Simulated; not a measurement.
# C2H12SSi3: results and run times by method

C2H12SSi3 (SMILES C[SiH](C[SiH3])S[SiH3]) has 18 atoms, and is taken here as neutral and with spin multiplicity 1. A run at the CCSD(T)/def2-SVP level (160 basis functions) finished in 29 s, on 4 threads of an Arm Neoverse V1. Every run below took under a minute.

Neighbour distances: Si–S 2.14 to 2.17 Å, Si–C 1.87 to 1.88 Å, Si–H 1.49 to 1.50 Å, C–H 1.10 Å. Single points, run with an electronic-structure code. Each one ran with 4 threads of an Arm Neoverse V1.

| Method | Basis | Energy (hartree) | Correlation energy (hartree) | HOMO–LUMO gap (eV) | Dipole (D) | Wall time | Notes |
| --- | --- | --- | --- | --- | --- | --- | --- |
| PBE0 | def2-SVPD (235 functions) | −1349.11787 | – | 7.27 | 0.96 | 8.4 s | also forces |
| MP2 | def2-TZVPP (398 functions) | −1348.12004 | −0.91474 | – | – | 13 s | 22 frozen orbitals |
| CCSD(T) | def2-SVP (160 functions) | −1347.51446 | −0.84579 | – | – | 29 s | 22 frozen orbitals |

No ratio to PBE0/def2-SVPD is drawn for MP2/def2-TZVPP or CCSD(T)/def2-SVP, since the runs differ in settings.

Another geometry was used too. Neighbour distances: Si–S 2.14 to 2.17 Å, Si–C 1.89 to 1.91 Å, Si–H 1.45 to 1.47 Å, C–H 1.09 Å. Single point, computed with an electronic-structure code. Settings: def2-SVP (160 functions); no search from other starts. r²SCAN-D4 took 2.5 s on 4 threads of an Arm Neoverse V1. Result: energy −1349.55376 hartree.

The CCSD(T)/def2-SVP run was launched with `dft run input.yaml --threads 4 --pin off --max-ram 7830MiB --events-out events.jsonl --progress --plain --runs-dir runs`.

Times are wall-clock times, each measured once on a shared host, where other jobs can slow it. The times of the program are those of a development build of December 2026. Unless noted, its times include a search for a lower state from other starts. Results belong to these settings; their convergence is not shown here.
